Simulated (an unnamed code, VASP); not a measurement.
# Timings for NaPtN: r²SCAN

The system is a crystal of composition NaPtN. A relaxation of cell and atoms at the r²SCAN+rVV10 level (6 atoms, 12×12×2 k mesh) needed 68 min in VASP, with 1 MPI rank on an Intel Xeon (Emerald Rapids).

Starting cell: 6 atoms, space group P6_3mc, edges of 3.013, 3.013 and 10.590 Å, angles of 90°, 90° and 120°, 13.88 Å³ per atom. Relaxation of cell and atoms, computed with VASP 6.6.1. Settings: plane waves to 660 eV with PAW (N, Na_pv, Pt); a 12×12×2 k mesh; no spin polarisation. r²SCAN+rVV10 took 68 min with 1 MPI rank on an Intel Xeon (Emerald Rapids). Result: relaxed volume 13.81 Å³/atom, gap 0.83 eV.

The time of r²SCAN+rVV10 includes a first relaxation with PBE, which took 5.8 min.

Starting cell: 6 atoms, space group P6_3mc, edges of 3.087, 3.087 and 9.176 Å, angles of 90°, 90° and 120°, 12.62 Å³ per atom. Relaxation of cell and atoms, computed with the unnamed code. Settings: plane waves to 420 eV with PAW; a 9×9×2 k mesh; no spin polarisation; PBEsol. Result: relaxed volume 13.88 Å³/atom, gap 0.78 eV.

Each step of the r²SCAN+rVV10 run was launched with `mpirun -np 1 vasp_std > vasp.out`.

Times are wall-clock times, each measured once on a shared host, where other jobs can slow it. Gaps are read on the k mesh, which can miss the band edges. The results hold for the settings shown, and need not be converged.
